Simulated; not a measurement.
# TiSiH5OF3 at 2 levels of theory: results, times and hardware

TiSiH5OF3 has 11 atoms, and is taken here as neutral and with spin multiplicity 1. A geometry optimisation at the B3LYP-D4/def2-SVP level (130 basis functions) needed 18 s, on 4 threads of an Arm Neoverse V2. Every run below took under a minute.

Neighbour distances at the start include: Ti–F 1.74 to 1.80 Å, Ti–O 1.75 Å, Si–O 1.69 Å, Si–H 1.49 Å. No bond of normal length joins TiSiH3OF3 and H2, which come within 2.13 Å. Geometry optimisation, computed with an electronic-structure code. Settings: def2-SVP (130 functions). B3LYP-D4 took 18 s on 4 threads of an Arm Neoverse V2. Result: energy −1516.56309 hartree, dipole 2.30 D.

Neighbour distances at the start include: Ti–F 1.72 to 1.73 Å, Ti–O 1.84 Å, Si–O 1.66 Å, Si–H 1.48 Å. No bond of normal length joins TiSiH3OF3 and H2, which come within 2.22 Å. Geometry optimisation, computed with an electronic-structure code. Settings: def2-SVP (130 functions). HF took 27 s on 4 threads of an AMD EPYC 9B45 (Zen 5). Result: energy −1513.18287 hartree, dipole 2.69 D.

The B3LYP-D4 run was launched with `dft run input.yaml --threads 4 --pin off --max-ram 5120MiB --backend cpu --events-out ev --progress --plain --runs-dir out`.

Each time is the wall time of a single run on a host shared with other jobs, which makes it rough. The program was a development build of December 2026, and later builds may differ in speed. Unless noted, its times include a search for a lower state from other starts. The results hold for the settings shown, and need not be converged.
